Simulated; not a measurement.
# CH4B2O: results and run times by method

CH4B2O has 8 atoms, and is taken here as neutral and with spin multiplicity 1. A run at the CCSD(T)/def2-TZVPP level (180 basis functions) took 23 s, on 2 threads of an Intel Xeon Platinum 8488C (Sapphire Rapids). Every run below took under a minute.

Neighbour distances: B–O 1.61 Å, B–C 1.35 to 1.41 Å, O–H 0.97 to 0.98 Å, B–H 1.18 to 1.19 Å. Single points, computed with an electronic-structure code. Settings: def2-TZVPP (180 functions). Each one ran with 2 threads of an Intel Xeon Platinum 8488C (Sapphire Rapids).
- PBE-D4: 1.1 s; energy −165.19771 hartree
- r²SCAN-D4: 1.7 s; energy −165.31500 hartree
- B3LYP-D4: 1.4 s; energy −165.43511 hartree
- PBE0-D4: 1.6 s; energy −165.20845 hartree, HOMO–LUMO gap 4.97 eV
- ωB97M-V: 4.0 s; energy −165.34184 hartree
- CCSD(T) (4 frozen orbitals): 23 s; energy −165.05458 hartree, correlation energy −0.65771 hartree

At the same numerical settings on the same kind of machine, r²SCAN-D4 took about 1.5 times as long as PBE-D4, ωB97M-V about 3.5 times and CCSD(T) about 20 times.

The CCSD(T) run was launched with `dft run in.yaml --threads 2 --pin off --events-out ev --progress --plain --max-ram 4352MiB`.

Each time is the wall time of a single run on a host shared with other jobs, which makes it rough. The program was a development build of December 2026, and later builds may differ in speed. Unless noted, its times include a search for a lower state from other starts. The results hold for the settings shown, and need not be converged.
